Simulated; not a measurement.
# How long does r²SCAN take for C5H5BF3N?

C5H5BF3N (SMILES NC1=CBC(C(F)(F)F)=C1) has 15 atoms, and is taken here as neutral and with spin multiplicity 1. A run at the r²SCAN-D4/def2-SVP level (165 basis functions) finished in 9.3 s, on 2 threads of an AMD EPYC (Zen 3). Every run below took under ten seconds.

Neighbour distances include: C–F 1.35 Å, C–N 1.35 Å, C–C 1.33 to 1.49 Å, B–C 1.51 to 1.61 Å. Single points, computed with an electronic-structure code. Hardware for each run: 2 threads of an AMD EPYC (Zen 3).

| Method | Basis | Energy (hartree) | HOMO–LUMO gap (eV) | Wall time | Notes |
| --- | --- | --- | --- | --- | --- |
| r²SCAN-D4 | def2-SVP (165 functions) | −571.93620 | 1.97 | 9.3 s | no search from other starts |
| HF | STO-3G (55 functions) | −562.10927 | – | 1.4 s |  |

No cost ratio is given, since the runs differ in settings.

The r²SCAN-D4/def2-SVP run was launched with `dft run input.yaml --threads 2 --pin off --max-ram 5220MiB --events-out events.jsonl --progress --plain --runs-dir runs`.

Times are wall-clock times, each measured once on a shared host, where other jobs can slow it. The program was a development build of December 2026, and later builds may differ in speed. Unless noted, its times include a search for a lower state from other starts. The results hold for the settings shown, and need not be converged.
